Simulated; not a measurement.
# C6H8N2: results and run times by method

C6H8N2 (SMILES CC1CC1(C#N)C=N) has 16 atoms, and is taken here as neutral and with spin multiplicity 1. A run at the r²SCAN-D4/def2-SVP level (152 basis functions) took 2.5 s, on 4 threads of an Arm Neoverse V1. Every run below took under ten seconds.

Neighbour distances: C–N 1.15 to 1.26 Å, C–C 1.42 to 1.53 Å, N–H 1.02 Å, C–H 1.08 to 1.10 Å. Single points, computed with an electronic-structure code. Each run used 4 threads of an Arm Neoverse V1.
- r²SCAN-D4 (def2-SVP, 152 functions; no search from other starts): 2.5 s; energy −342.44080 hartree
- HF (STO-3G, 48 functions): 0.22 s; energy −336.48158 hartree

No ratio is drawn from the two times, since the runs differ in settings.

The r²SCAN-D4/def2-SVP run was launched with `dft run input.yaml --threads 4 --pin off --max-ram 8700MiB --events-out events.jsonl --progress --plain --runs-dir runs`.

Each time is the wall time of a single run on a shared host, where other jobs can slow it. The program was a development build of December 2026, and later builds may differ in speed. Unless noted, its times include a search for a lower state from other starts. The results hold for the settings shown, and need not be converged.
